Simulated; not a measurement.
# How long does CCSD(T) take for BSnGeH2F?

BSnGeH2F has 6 atoms, and is taken here as neutral and with spin multiplicity 1. A run at the CCSD(T)/def2-SVP level (96 basis functions) finished in 43 s, on 1 thread of an AMD EPYC (Zen 3). Every run below took under a minute.

Neighbour distances include: Sn–Ge 2.56 Å, B–Ge 2.10 Å, B–F 1.35 Å, Sn–H 2.00 Å. Single points, computed with an electronic-structure code. Settings: core potential. Each run used 1 thread of an AMD EPYC (Zen 3).

| Method | Basis | Energy (hartree) | Correlation energy (hartree) | HOMO–LUMO gap (eV) | Dipole (D) | Wall time | Notes |
| --- | --- | --- | --- | --- | --- | --- | --- |
| PBE0 | def2-TZVPD (205 functions) | −2416.89124 | – | 2.86 | 2.29 | 32 s | also forces |
| MP2 | def2-TZVPP (188 functions) | −2414.97432 | −0.90787 | – | – | 26 s | 15 frozen orbitals |
| CCSD(T) | def2-SVP (96 functions) | −2414.27249 | −0.63244 | – | – | 43 s | 15 frozen orbitals |

No ratio to PBE0/def2-TZVPD is drawn for MP2/def2-TZVPP or CCSD(T)/def2-SVP, since the runs differ in settings.

The CCSD(T)/def2-SVP run was launched with `dft run input.yaml --threads 1 --pin off --max-ram 2610MiB --events-out events.jsonl --progress --plain --runs-dir runs`.

Each time is the wall time of a single run on a shared host, where other jobs can slow it. The times of the program are those of a development build of December 2026. Unless noted, its times include a search for a lower state from other starts. Results belong to these settings; their convergence is not shown here.
